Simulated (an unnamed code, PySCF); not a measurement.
# The cost of calculations on C4H9N

C4H9N (SMILES C=NCCC) has 14 atoms, and is taken here as neutral and with spin multiplicity 1. A run at the CCSD(T)/def2-SVP level (115 basis functions) needed 8.7 s in the unnamed code, on 4 threads of an Arm Neoverse V1.

Neighbour distances: C–N 1.26 to 1.44 Å, C–C 1.52 Å, C–H 1.10 to 1.11 Å. Single points, run with the unnamed code. Each run used 4 threads of an Arm Neoverse V1.

| Method | Basis | Energy (hartree) | Correlation energy (hartree) | Wall time | Notes |
| --- | --- | --- | --- | --- | --- |
| MP2 | def2-TZVPP (281 functions) | −212.10532 | −0.89097 | 4.8 s | 5 frozen orbitals |
| CCSD(T) | def2-SVP (115 functions) | −211.79518 | −0.81593 | 8.7 s | 5 frozen orbitals |

No cost ratio is given, since the runs differ in settings.

Another geometry was used too. Neighbour distances: C–N 1.26 to 1.44 Å, C–C 1.52 to 1.53 Å, C–H 1.10 to 1.11 Å. TDDFT calculation with polarisability, run with PySCF 2.14.0 (with in-house routines). Settings: def2-SVPD (172 functions); density fitting; continuum solvent, cyclohexane; CAM-B3LYP (6 singlets). Result: lowest singlet excitation 4.95 eV, HOMO–LUMO gap 9.56 eV.

Another geometry was used too. Neighbour distances: C–N 1.25 to 1.43 Å, C–C 1.52 to 1.53 Å, C–H 1.08 to 1.10 Å. Single point, run with the unnamed code. Settings: def2-SVP (115 functions); no search from other starts. r²SCAN-D4 took 1.1 s on 4 threads of an Arm Neoverse V1. Result: energy −212.27378 hartree.

The CCSD(T)/def2-SVP run was launched with `dft run input.yaml --threads 4 --pin off --max-ram 8700MiB --events-out events.jsonl --progress --plain --runs-dir runs`.

Each time is the wall time of a single run on a shared host, where other jobs can slow it. The unnamed code was a development build of December 2026, and later builds may differ in speed. Unless noted, its times include a search for a lower state from other starts. The results hold for the settings shown, and need not be converged.
